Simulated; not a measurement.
# How long does r²SCAN take for W2B?

The system is a crystal of composition W2B. A run at the r²SCAN level (6 atoms, 8×6×10 k mesh) finished in 54 s, on 1 thread of an Intel Xeon Platinum 8375C (Ice Lake). Every run below took under five minutes.

Cell: 6 atoms, space group Pnnm, edges of 4.757, 5.397 and 3.079 Å, angles of 90°, 13.17 Å³ per atom. Single points with forces and stress, run with an electronic-structure code. Settings: an 8×6×10 k mesh; no spin polarisation. Hardware for each run: 1 thread of an Intel Xeon Platinum 8375C (Ice Lake).
- PBE (plane waves to 420 eV with PAW; also bands on a path, DOS, Bader charges, populations and fields on a grid): 4.0 min; no gap, pressure 0.0 GPa, largest force 0.002 eV/Å
- r²SCAN (plane waves to 500 eV with PAW): 54 s; no gap, pressure −4.3 GPa, largest force 0.061 eV/Å

No cost ratio is given, since the runs differ in settings.

The r²SCAN run was launched with `dft run input.yaml --threads 1 --pin off --max-ram 2560MiB --backend cpu --events-out ev --progress --plain --runs-dir out`.

Times are wall-clock times, each measured once on a shared host, where other jobs can slow it. The times of the program are those of a development build of December 2026. The results hold for the settings shown, and need not be converged.
